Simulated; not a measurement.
Timings for C3H11BO4: PBE, CCSD(T) and more

C3H11BO4 has 19 atoms, and is taken here as neutral and with spin multiplicity 1. A run at the CCSD(T)/def2-TZVPP level took 13 s, on one NVIDIA H100 GPU and 2 threads of an AMD EPYC 7R13 (Zen 3). Every run below took under a minute.

Neighbour distances: C–O 1.41 Å, B–O 1.35 to 1.38 Å, O–H 0.96 to 0.97 Å, C–H 1.10 Å. No bond of normal length joins C3H9BO3 and H2O, which come within 1.98 Å. Single points, run with an electronic-structure code. Settings: def2-TZVPP.

Method     Energy (hartree)  Dipole (D)  Wall time  Hardware                                            Notes
LDA        −443.43411        1.91        2.7 s      8 threads, AMD EPYC 7R43 (Zen 3)                    also forces
PBE-D4     −446.48092        1.84        3.6 s      8 threads, AMD EPYC 7R43 (Zen 3)                    also forces
B97M-V     −446.92242        1.83        11 s       8 threads, AMD EPYC 7R43 (Zen 3)                    also forces
r²SCAN-D4  −446.76563        1.88        5.7 s      8 threads, AMD EPYC 7R43 (Zen 3)                    also forces
B3LYP-D4   −447.04027        1.90        6.8 s      8 threads, AMD EPYC 7R43 (Zen 3)                    also forces
PBE0-D4    −446.50642        1.91        6.8 s      8 threads, AMD EPYC 7R43 (Zen 3)                    also forces
ωB97M-V    −446.83135        1.90        14 s       8 threads, AMD EPYC 7R43 (Zen 3)                    also forces
B2PLYP     −446.67093        –           10 s       8 threads, AMD EPYC 7R43 (Zen 3)
MP2        −446.05590        –           8.0 s      8 threads, AMD EPYC 7R43 (Zen 3)
CCSD(T)    −446.16695        –           13 s       1 × NVIDIA H100 + 2 threads, AMD EPYC 7R13 (Zen 3)

With matching settings and hardware, r²SCAN-D4 took about 1.6 times as long as PBE-D4, and ωB97M-V about 3.9 times. No ratio to PBE-D4 is drawn for B2PLYP, MP2 or CCSD(T), since the runs differ in hardware or settings.

The MP2 run was launched with:
    dft run input.yaml --threads 8 --pin off --max-ram 18432MiB --backend cpu --events-out ev --progress --plain --runs-dir out

Each time is the wall time of a single run on a host shared with other jobs, which makes it rough. Other jobs may have used the GPU too. The times of the program are those of a development build of December 2026. Unless noted, its times include a search for a lower state from other starts. The results hold for the settings shown, and need not be converged.
